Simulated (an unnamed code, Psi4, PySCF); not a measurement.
The cost of calculations on C4H

C4H (SMILES [C]#CC#C) has 5 atoms, and is taken here as neutral and with spin multiplicity 2. A run at the CCSD(T)/def2-TZVPP level (138 basis functions) took 25 s in the unnamed code, on 2 threads of an Arm Neoverse V2.

Neighbour distances at the start: C–C 1.22 to 1.33 Å, C–H 1.06 Å. Geometry optimisations, run with the unnamed code. Settings: def2-TZVPP (138 functions); unrestricted.

Method     Energy (hartree)  Correlation energy (hartree)  Dipole (D)  Wall time  Hardware                                                 Notes
PBE-D4     −152.63560        –                             3.69        42 s       2 threads, Arm Neoverse V2
r²SCAN-D4  −152.73667        –                             3.85        1.7 min    2 threads, Arm Neoverse V2
B3LYP-D4   −152.83806        –                             4.43        56 s       2 threads, Arm Neoverse V2
B2PLYP     −152.69364        –                             –           2.6 min    2 threads, Arm Neoverse V2                               4 frozen orbitals
MP2        −152.39367        −0.50920                      –           3.5 min    2 threads, Intel Xeon at 2.5 GHz (Skylake/Cascade Lake)  4 frozen orbitals

No ratio to PBE-D4 is drawn for the higher levels, because of different hardware or settings or possibly different numbers of steps. ⟨S²⟩ of the unrestricted determinant reaches 1.24, against 0.75 for a pure spin state.

Another geometry was used too. Neighbour distances: C–C 1.23 to 1.34 Å, C–H 1.08 Å. Single points, computed with PySCF 2.14.0 (with in-house routines). Settings: def2-TZVP (130 functions); unrestricted; density fitting. Each run used 1 thread of an Arm Neoverse N1.

Method         Energy (hartree)  Dipole (D)
PBE-D3(BJ)     −152.63511        3.89
r²SCAN-D3(BJ)  −152.73589        4.04
HF             −151.88570        3.81
HSE06          −152.64463        4.23

⟨S²⟩ of the unrestricted determinant reaches 1.32, against 0.75 for a pure spin state.

Another geometry was used too. Neighbour distances: C–C 1.22 to 1.33 Å, C–H 1.07 Å. The geometry need not be a minimum. Single points, run with the unnamed code. Settings: def2-TZVPP (138 functions); unrestricted. Hardware for each run: 2 threads of an Arm Neoverse V2.

Method   Energy (hartree)  Correlation energy (hartree)  Wall time  Notes
PBE-D4   −152.63504        –                             7.0 s
CCSD(T)  −152.46680        −0.57528                      25 s       4 frozen orbitals

No cost ratio is given, since the runs differ in settings. ⟨S²⟩ of the unrestricted determinant reaches 1.99, against 0.75 for a pure spin state. The T1 diagnostic reaches 0.084, so coupled cluster is less dependable here than usual.

Another geometry was used too. Neighbour distances: C–C 1.21 to 1.36 Å, C–H 1.05 Å. Single points, run with Psi4 1.11. Settings: unrestricted.

Method  Basis                        Energy (hartree)  Correlation energy (hartree)  Dipole (D)  Notes
BLYP    cc-pVDZ (61 functions)       −152.73042        –                             3.04        also forces
M05     def2-TZVPPD (165 functions)  −152.70016        –                             3.26        density fitting
MP2     cc-pVTZ (134 functions)      −152.37554        −0.48968                      –           4 frozen orbitals

No ratio to BLYP/cc-pVDZ is drawn for M05/def2-TZVPPD or MP2/cc-pVTZ, since the runs differ in hardware or settings. ⟨S²⟩ of the unrestricted determinant reaches 1.67, against 0.75 for a pure spin state.

The CCSD(T)/def2-TZVPP run was launched with:
    dft run in.yaml --threads 2 --pin off --events-out ev --progress --plain --max-ram 4352MiB

Each time is the wall time of a single run on a shared host, where other jobs can slow it. The unnamed code was a development build of December 2026, and later builds may differ in speed. Unless noted, its times include a search for a lower state from other starts. The results hold for the settings shown, and need not be converged.
